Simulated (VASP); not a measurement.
# Au3SbS3: results and run times by method

The system is a crystal of composition Au3SbS3. A run at the r²SCAN level (7 atoms, 6×6×6 k mesh) took 7.8 min in VASP, with 1 MPI rank on an Intel Xeon. Every run below took under ten minutes.

Cell: 7 atoms, space group P6/mmm, edges of 5.773, 5.773 and 5.078 Å, angles of 90°, 90° and 120°, 20.94 Å³ per atom. Single points with forces and stress, computed with VASP 6.6.1. Settings: a 6×6×6 k mesh; no spin polarisation. Each run used 1 MPI rank on an Intel Xeon.
- PBE (plane waves to 500 eV with PAW (Au, S, Sb)): 1.7 min; no gap, pressure −0.2 GPa
- r²SCAN (plane waves to 550 eV with PAW (Au, S, Sb)): 7.8 min; no gap, pressure −2.0 GPa

No ratio is drawn from the two times, since the runs differ in settings. The time of r²SCAN includes a first step with PBE, which took 2.3 min.

Each step of the r²SCAN run was launched with `mpirun -np 1 vasp_std > vasp.out`.

Each time is the wall time of a single run on a shared host, where other jobs can slow it. The results hold for the settings shown, and need not be converged.
